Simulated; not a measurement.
# Timings for MgSi23O48: PBE, HSE06 and more

The system is a supercell of composition MgSi23O48 with a charge of −1 per cell. A relaxation of the atoms at the HSE06 level (72 atoms, 1×1×1 shifted k mesh) took 96 s, on one NVIDIA GB200 GPU and 8 threads of an Arm Neoverse V2. Every run below took under five minutes.

Cell: 72 atoms, edges of 10.042, 10.042 and 11.019 Å, angles of 90°, 90° and 120°, 13.36 Å³ per atom. Single points with forces, computed with an electronic-structure code. Settings: a 1×1×1 k mesh; spin-polarised; total moment held. Hardware for each run: 8 threads of an Arm Neoverse V2.

| Method | Basis | Gap (eV) | Largest force (eV/Å) | Net moment (μB) | Wall time | Notes |
| --- | --- | --- | --- | --- | --- | --- |
| PBE | PAW (an earlier set), 420 eV | 0.19 | 0.009 | 1.00 | 4.4 s | started from an earlier run |
| r²SCAN | PAW (an earlier set), 500 eV | 0.23 | 0.387 | 1.00 | 25 s |  |

No cost ratio is given, since the runs differ in settings.

Another structure of this composition, at the start: 72 atoms, edges of 9.902, 9.902 and 10.886 Å, angles of 90°, 90° and 120°, 12.84 Å³ per atom. Relaxation of the atoms, computed with an electronic-structure code. Further output: populations and analysis of states. Settings: plane waves to 420 eV with PAW; a 1×1×1 shifted k mesh; spin-polarised; symmetry off. HSE06 took 96 s on one NVIDIA GB200 GPU and 8 threads of an Arm Neoverse V2. Result: gap 1.18 eV, net moment 1.00 μB.

The HSE06 run was launched with `dft run in.yaml --threads 8 --pin off --max-ram 118750MiB --runs-dir r --events-out ev --progress --plain --backend cuda --devices 0, --max-vram 170GiB`.

Times are wall-clock times, each measured once on a host shared with other jobs, which makes it rough. Other jobs may have used the GPU too. The times of the program are those of a development build of December 2026. With spin, its times can include a search for a lower state. Gaps lie between the cell's highest filled and lowest empty level on the k mesh. The 1×1×1 mesh is coarse, and a denser one would cost more. Results belong to these settings; their convergence is not shown here.
